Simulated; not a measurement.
# How long does MP2 take for C2InO2?

C2InO2 (SMILES O=C=[C]1[O][In]1) has 5 atoms, and is taken here as neutral and with spin multiplicity 2. A run at the MP2/def2-TZVPP level (174 basis functions) took 26 s, on 1 thread of an Arm Neoverse V1.

Neighbour distances: In–O 2.42 Å, In–C 2.38 Å, C–O 1.19 to 1.28 Å, C–C 1.34 Å. Single points, computed with an electronic-structure code. Settings: unrestricted; core potential. Hardware for each run: 1 thread of an Arm Neoverse V1.

| Method | Basis | Energy (hartree) | Correlation energy (hartree) | Dipole (D) | Wall time | Notes |
| --- | --- | --- | --- | --- | --- | --- |
| PBE0 | def2-TZVPD (210 functions) | −416.59346 | – | 4.04 | 27 s | also forces |
| MP2 | def2-TZVPP (174 functions) | −415.72286 | −1.01896 | – | 26 s | 8 frozen orbitals |
| CCSD(T) | def2-SVP (82 functions) | −415.14157 | −0.71610 | – | 40 s | 8 frozen orbitals |

No ratio to PBE0/def2-TZVPD is drawn for MP2/def2-TZVPP or CCSD(T)/def2-SVP, since the runs differ in settings.

Another geometry was used too. Neighbour distances: In–O 2.24 Å, In–C 2.48 Å, C–O 1.19 to 1.29 Å, C–C 1.28 Å. Single point, computed with an electronic-structure code. Settings: def2-SVP (82 functions); unrestricted; no search from other starts; core potential. r²SCAN-D4 took 5.1 s on 1 thread of an Arm Neoverse V1. Result: energy −416.52779 hartree.

The MP2/def2-TZVPP run was launched with `dft run input.yaml --threads 1 --pin off --max-ram 2610MiB --events-out events.jsonl --progress --plain --runs-dir runs`.

Each time is the wall time of a single run on a host shared with other jobs, which makes it rough. The times of the program are those of a development build of December 2026. Unless noted, its times include a search for a lower state from other starts. The results hold for the settings shown, and need not be converged.
